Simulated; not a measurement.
# What PBE and HSE06 cost for Ga36BN35

The system is a supercell of composition Ga36BN35. A run at the HSE06 level (72 atoms, 1×1×1 shifted k mesh) needed 66 s, on one NVIDIA H100 GPU and 4 threads of an AMD EPYC 7R13 (Zen 3), building on an earlier run.

Cell: 72 atoms, edges of 9.656, 9.656 and 10.487 Å, angles of 90°, 90° and 120°, 11.76 Å³ per atom. Single points with forces, run with an electronic-structure code. Settings: spin-polarised; total moment held. Each run used one NVIDIA H100 GPU and 4 threads of an AMD EPYC 7R13 (Zen 3).

| Method | Basis | k mesh | Gap (eV) | Largest force (eV/Å) | Net moment (μB) | Wall time | Notes |
| --- | --- | --- | --- | --- | --- | --- | --- |
| PBE | PAW (an earlier set), 420 eV | 1×1×1 shifted | 0.57 | 0.017 | 2.00 | 3.2 s | started from an earlier run |
| r²SCAN | PAW (an earlier set), 500 eV | 2×2×2 shifted | 0.51 | 0.404 | 2.00 | 7.9 s |  |
| HSE06 | PAW (an earlier set), 420 eV | 1×1×1 shifted | 1.49 | 0.515 | 2.00 | 66 s | started from an earlier run; also populations, field gradients and analysis of states |

No ratio to PBE is drawn for r²SCAN or HSE06, since the runs differ in settings. From PBE to HSE06 the gap goes from 0.57 to 1.49 eV. At one k point in this cell, the results of HSE06 may be off.

Times are wall-clock times, each measured once on a shared host, where other jobs can slow it. Other jobs may have used the GPU too. The program was a development build of December 2026, and later builds may differ in speed. With spin, its times can include a search for a lower state. Gaps lie between the cell's highest filled and lowest empty level on the k mesh. The 1×1×1 mesh is coarse, and a denser one would cost more. Results belong to these settings; their convergence is not shown here.
